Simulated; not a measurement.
# The cost of calculations on C4H10P

C4H10P has 15 atoms, and is taken here as neutral and with spin multiplicity 2. A run at the CCSD(T)/def2-SVP level (124 basis functions) finished in 22 s, on 8 threads of an Arm Neoverse V2. Every run below took under a minute.

Neighbour distances: C–P 1.94 Å, C–C 1.49 to 1.54 Å, P–H 1.43 to 1.44 Å, C–H 1.09 to 1.10 Å. Single points, computed with an electronic-structure code. Settings: def2-SVP (124 functions); unrestricted. Hardware for each run: 8 threads of an Arm Neoverse V2.

| Method | Energy (hartree) | Correlation energy (hartree) | Wall time | Notes |
| --- | --- | --- | --- | --- |
| PBE | −499.11227 | – | 1.2 s |  |
| SVWN5 | −496.72594 | – | 0.66 s |  |
| r²SCAN | −499.37938 | – | 2.7 s |  |
| HF | −497.75706 | – | 0.74 s |  |
| B3LYP | −499.52623 | – | 1.6 s |  |
| PBE0-D4 | −499.19182 | – | 1.6 s |  |
| ωB97M-V | −499.37409 | – | 6.0 s |  |
| B2PLYP | −499.17114 | – | 1.9 s | 9 frozen orbitals |
| MP2 | −498.43523 | −0.67817 | 0.84 s | 9 frozen orbitals |
| RPA@PBE | −498.89333 | −1.17693 | 2.0 s | 9 frozen orbitals |
| CCSD(T) | −498.53470 | −0.77764 | 22 s | 9 frozen orbitals |

No ratio to PBE is drawn for the higher levels, because of different settings or searches for a lower state. MP2 gives 87 % of the correlation energy of CCSD(T).

The CCSD(T) run was launched with `dft run input.yaml --threads 8 --pin off --max-ram 17400MiB --events-out events.jsonl --progress --plain --runs-dir runs`.

Each time is the wall time of a single run on a shared host, where other jobs can slow it. The program was a development build of December 2026, and later builds may differ in speed. Unless noted, its times include a search for a lower state from other starts. The results hold for the settings shown, and need not be converged.
